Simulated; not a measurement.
# Zr3H12O12: results and run times by method

Zr3H12O12 has 27 atoms, and is taken here as neutral and with spin multiplicity 1. A run at the RPA@PBE/def2-TZVP level (564 basis functions) took 8.0 s, on one NVIDIA H100 GPU and 2 threads of an AMD EPYC 7R13 (Zen 3), building on an earlier run. Every run below took under ten seconds.

Neighbour distances: Zr–Zr 3.61 to 3.70 Å, Zr–O 1.93 to 2.40 Å, O–H 0.97 to 0.99 Å. Single points, run with an electronic-structure code. Settings: no search from other starts. Each one ran with one NVIDIA H100 GPU and 2 threads of an AMD EPYC 7R13 (Zen 3).

| Method | Basis | Energy (hartree) | Correlation energy (hartree) | HOMO–LUMO gap (eV) | Dipole (D) | Wall time | Notes |
| --- | --- | --- | --- | --- | --- | --- | --- |
| PBE-D4 | def2-TZVP (564 functions) | −1051.50590 | – | 4.58 | 4.95 | 9.0 s | density fitting; core potential; started from an earlier run; also forces |
| r²SCAN-D4 | def2-TZVP (564 functions) | −1052.05521 | – | 5.12 | – | 7.5 s | density fitting; core potential; started from an earlier run |
| HF | STO-3G (153 functions) | −11403.95056 | – | 14.75 | – | 3.7 s |  |
| B3LYP-D4 | def2-TZVP (564 functions) | −1052.48913 | – | 6.57 | – | 6.0 s | density fitting; core potential; started from an earlier run |
| PBE0-D4 | def2-TZVP (564 functions) | −1051.39810 | – | 7.10 | – | 7.5 s | density fitting; core potential; started from an earlier run |
| B2PLYP | def2-TZVP (564 functions) | −1051.53388 | – | – | – | 8.0 s | 12 frozen orbitals; density fitting; core potential; started from an earlier run |
| MP2 | def2-TZVP (564 functions) | −1050.11064 | −3.87652 | – | – | 8.0 s | 12 frozen orbitals; core potential; started from an earlier run |
| RPA@PBE | def2-TZVP (564 functions) | −1051.73108 | −5.76169 | – | – | 8.0 s | 12 frozen orbitals; core potential; started from an earlier run |

No ratio to PBE-D4/def2-TZVP is drawn for the higher levels, since the runs differ in settings.

The RPA@PBE/def2-TZVP run was launched with `dft run in.yaml --threads 2 --pin off --events-out ev --progress --plain --max-ram 32768MiB --backend cuda --devices 0, --max-vram 18GiB`.

Times are wall-clock times, each measured once on a host shared with other jobs, which makes it rough. Other jobs may have used the GPU too. The program was a development build of December 2026, and later builds may differ in speed. The results hold for the settings shown, and need not be converged.
